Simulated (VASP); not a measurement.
# What PBEsol and r²SCAN cost for TiH2

The system is a periodic cell of composition TiH2. A run at the r²SCAN level (24 atoms, 10×10×10 k mesh) took 95 min in VASP, with 1 MPI rank on an AMD EPYC (Zen 5).

Cell: 24 atoms, space group I4/mmm, edges of 6.213 Å, angles of 118.1°, 118.1° and 93.2°, 7.25 Å³ per atom. Single points with forces, stress and fields on a grid, computed with VASP 6.6.1. Settings: a 10×10×10 k mesh; no spin polarisation.

| Method | Basis | Gap (eV) | Pressure (GPa) | Wall time | Hardware |
| --- | --- | --- | --- | --- | --- |
| PBEsol | PAW (H, Ti_sv), 500 eV | none | −5.6 | 24 min | 1 MPI rank, Intel Xeon (Emerald Rapids) |
| r²SCAN | PAW (H, Ti_sv), 550 eV | none | −2.3 | 95 min | 1 MPI rank, AMD EPYC (Zen 5) |

No cost ratio is given, since the runs differ in hardware and settings. The time of r²SCAN includes a first step with PBE, which took 22 min.

Each step of the r²SCAN run was launched with `mpirun -np 1 vasp_std > vasp.out`.

Times are wall-clock times, each measured once on a host shared with other jobs, which makes it rough. Results belong to these settings; their convergence is not shown here.
